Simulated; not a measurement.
The cost of calculations on C5H2ClNO

C5H2ClNO (SMILES N#Cc1occc1Cl) has 10 atoms, and is taken here as neutral and with spin multiplicity 1. A run at the CCSD(T)/def2-SVP level (126 basis functions) finished in 80 s, on 2 threads of an AMD EPYC (Zen 3).

Neighbour distances include: C–Cl 1.71 Å, C–O 1.36 to 1.37 Å, C–N 1.18 Å, C–C 1.38 to 1.43 Å. Single points, run with an electronic-structure code. Each run used 2 threads of an AMD EPYC (Zen 3).

Method   Basis                       Energy (hartree)  Correlation energy (hartree)  Wall time  Notes
MP2      def2-TZVPP (287 functions)  −780.76882        −1.38085                      47 s       12 frozen orbitals
CCSD(T)  def2-SVP (126 functions)    −780.05002        −1.18806                      80 s       12 frozen orbitals

No ratio is drawn from the two times, since the runs differ in settings.

Another geometry was used too. Neighbour distances include: C–Cl 1.70 Å, C–O 1.33 to 1.35 Å, C–N 1.15 Å, C–C 1.36 to 1.41 Å. Single point, computed with an electronic-structure code. Settings: def2-SVP (126 functions); no search from other starts. r²SCAN-D4 took 9.1 s on 2 threads of an AMD EPYC (Zen 3). Result: energy −781.27060 hartree, HOMO–LUMO gap 4.25 eV.

The CCSD(T)/def2-SVP run was launched with:
    dft run input.yaml --threads 2 --pin off --max-ram 5220MiB --events-out events.jsonl --progress --plain --runs-dir runs

Times are wall-clock times, each measured once on a host shared with other jobs, which makes it rough. The program was a development build of December 2026, and later builds may differ in speed. Unless noted, its times include a search for a lower state from other starts. Results belong to these settings; their convergence is not shown here.
